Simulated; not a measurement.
Zn16S15 at 4 levels of theory: results, times and hardware

The system is a supercell of composition Zn16S15 with a charge of −1 per cell. A run at the HSE06 level (31 atoms, 1×1×1 shifted k mesh) took 2.1 min, on 8 threads of an AMD EPYC 7R43 (Zen 3), building on an earlier run.

Cell: 31 atoms, edges of 9.429 Å, angles of 109.5°, 20.81 Å³ per atom. Single points with forces, run with an electronic-structure code. Settings: a 1×1×1 shifted k mesh; spin-polarised; total moment held. Each run used 8 threads of an AMD EPYC 7R43 (Zen 3).

Method  Basis                         Gap (eV)  Largest force (eV/Å)  Net moment (μB)  Wall time  Notes
LDA     PAW (an earlier set), 420 eV  0.22      0.175                 1.00             9.3 s
PBE     PAW (an earlier set), 550 eV  0.35      0.012                 1.00             12 s
r²SCAN  PAW (an earlier set), 500 eV  0.71      0.062                 1.00             18 s
HSE06   PAW (an earlier set), 420 eV  –         0.139                 –                2.1 min    started from an earlier run; also populations, field gradients and analysis of states

No ratio to PBE is drawn for r²SCAN or HSE06, since the runs differ in settings. At one k point in this cell, the results of HSE06 may be off.

The HSE06 run was launched with:
    dft run input.yaml --threads 8 --pin off --max-ram 19783MiB --backend cpu --events-out ev --progress --plain --runs-dir out

Each time is the wall time of a single run on a host shared with other jobs, which makes it rough. The times of the program are those of a development build of December 2026. With spin, its times can include a search for a lower state. Gaps lie between the cell's highest filled and lowest empty level on the k mesh. The 1×1×1 mesh is coarse, and a denser one would cost more. Results belong to these settings; their convergence is not shown here.
